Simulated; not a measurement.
# HgCl2: results and run times by method

HgCl2 has 3 atoms, and is taken here as neutral and with spin multiplicity 5, which need not be its ground state. A run at the CCSD(T)/def2-TZVPP level (143 basis functions) took 93 s, on 4 threads of an Arm Neoverse V2, building on an earlier run. Every run below took under five minutes.

No bond of normal length joins Hg, Cl and Cl, which come within 3.00 Å. Single points, run with an electronic-structure code. Settings: unrestricted; no search from other starts; core potential; started from an earlier run. Each run used 4 threads of an Arm Neoverse V2.

| Method | Basis | Energy (hartree) | Correlation energy (hartree) | Wall time | Notes |
| --- | --- | --- | --- | --- | --- |
| PBE-D4 | def2-TZVP (117 functions) | −1073.29983 | – | 9.0 s |  |
| r²SCAN-D4 | def2-TZVP (117 functions) | −1073.64827 | – | 16 s |  |
| BHLYP-D4 | def2-TZVP (117 functions) | −1073.53357 | – | 18 s |  |
| HSE06-D4 | def2-TZVP (117 functions) | −1073.32318 | – | 6.5 s |  |
| LC-ωPBE | def2-TZVP (117 functions) | −1073.41344 | – | 9.5 s |  |
| MP2 | def2-TZVP (117 functions) | −1072.07885 | −0.71525 | 3.0 s | 10 frozen orbitals |
| RPA@PBE | def2-TZVP (117 functions) | −1072.41158 | −1.10461 | 15 s | 10 frozen orbitals |
| CCSD(T) | def2-TZVPP (143 functions) | −1072.32996 | −0.96602 | 93 s | 10 frozen orbitals |

No ratio to PBE-D4/def2-TZVP is drawn for the higher levels, because of different settings or a start from an earlier run.

The CCSD(T)/def2-TZVPP run was launched with `dft run in.yaml --threads 4 --pin off --events-out ev --progress --plain --max-ram 3916MiB`.

Times are wall-clock times, each measured once on a shared host, where other jobs can slow it. The times of the program are those of a development build of December 2026. The results hold for the settings shown, and need not be converged.
